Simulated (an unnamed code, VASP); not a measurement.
# Si7N at 2 levels of theory: results, times and hardware

The system is a crystal of composition Si7N. A run at the r²SCAN level (8 atoms, 6×6×6 k mesh) needed 4.2 s in the unnamed code, on 1 thread of an AMD EPYC 9R45 (Zen 5).

Starting cell: 8 atoms, space group P-43m, edges of 5.194 Å, angles of 90°, 17.51 Å³ per atom. Relaxation of cell and atoms, run with VASP 6.6.1. Settings: plane waves to 600 eV with PAW (N, Si); a 6×6×6 k mesh; no spin polarisation; PBE. Result: relaxed volume 17.46 Å³/atom, no gap.

Another cell: 8 atoms, space group P-43m, edges of 5.190 Å, angles of 90°, 17.47 Å³ per atom. Single point with forces and stress, computed with the unnamed code. Settings: plane waves to 500 eV with PAW; a 6×6×6 k mesh; no spin polarisation. r²SCAN took 4.2 s on 1 thread of an AMD EPYC 9R45 (Zen 5). Result: no gap, pressure −1.6 GPa, largest force 0.056 eV/Å.

The r²SCAN run was launched with `dft run input.yaml --threads 1 --pin off --max-ram 2560MiB --backend cpu --events-out ev --progress --plain --runs-dir out`.

Each time is the wall time of a single run on a shared host, where other jobs can slow it. The times of the unnamed code are those of a development build of December 2026. The results hold for the settings shown, and need not be converged.
